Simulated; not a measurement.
# Mg2Be30S32: results and run times by method

The system is a supercell of composition Mg2Be30S32. A run at the HSE06 level (64 atoms, 1×1×1 shifted k mesh) finished in 2.3 min, on 8 threads of an Arm Neoverse V1. Every run below took under five minutes.

Cell: 64 atoms, edges of 9.676 Å, angles of 90°, 14.15 Å³ per atom. Single points with forces, populations and analysis of states, run with an electronic-structure code. Settings: a 1×1×1 shifted k mesh; no spin polarisation; symmetry off. Each one ran with 8 threads of an Arm Neoverse V1.

| Method | Basis | Gap (eV) | Largest force (eV/Å) | Wall time |
| --- | --- | --- | --- | --- |
| r²SCAN | PAW, 500 eV | 4.31 | 0.174 | 32 s |
| HSE06 | PAW, 420 eV | – | 0.112 | 2.3 min |

No cost ratio is given, since the runs differ in settings. At one k point in this cell, the results of HSE06 may be off.

The HSE06 run was launched with `dft run in.yaml --threads 8 --pin off --max-ram 13300MiB --runs-dir r --events-out ev --progress --plain`.

Each time is the wall time of a single run on a shared host, where other jobs can slow it. The times of the program are those of a development build of December 2026. Gaps lie between the cell's highest filled and lowest empty level on the k mesh. Results belong to these settings; their convergence is not shown here.
